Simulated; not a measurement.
# VN: results and run times by method

VN has 2 atoms, and is taken here with a charge of +1 and with spin multiplicity 4, which need not be its ground state. A run at the RPA@PBE/def2-SVP level (45 basis functions) took 11 s, on 1 thread of an AMD EPYC 7R13 (Zen 3).

Neighbour distances: V–N 1.62 Å. Single points, computed with an electronic-structure code. Settings: def2-SVP (45 functions); unrestricted. Each one ran with 1 thread of an AMD EPYC 7R13 (Zen 3).

| Method | Energy (hartree) | Correlation energy (hartree) | Wall time | Notes |
| --- | --- | --- | --- | --- |
| BLYP | −998.20216 | – | 13 s |  |
| PBE | −997.88441 | – | 9.0 s |  |
| r²SCAN | −998.10925 | – | 20 s |  |
| HF | −996.79229 | – | 15 s |  |
| B3LYP | −998.17386 | – | 8.0 s |  |
| PBE0 | −997.88672 | – | 5.5 s |  |
| ωB97M-V | −998.07314 | – | 41 s |  |
| B2PLYP | −997.84473 | – | 20 s | 10 frozen orbitals |
| RPA@PBE | −997.16024 | −0.44310 | 11 s | 10 frozen orbitals |

No ratio to PBE is drawn for the higher levels, because of searches for a lower state. ⟨S²⟩ of the unrestricted determinant reaches 4.52, against 3.75 for a pure spin state.

The RPA@PBE run was launched with `dft run in.yaml --threads 1 --pin off --events-out ev --progress --plain --max-ram 4096MiB --backend cpu`.

Times are wall-clock times, each measured once on a shared host, where other jobs can slow it. The program was a development build of December 2026, and later builds may differ in speed. Unless noted, its times include a search for a lower state from other starts. The results hold for the settings shown, and need not be converged.
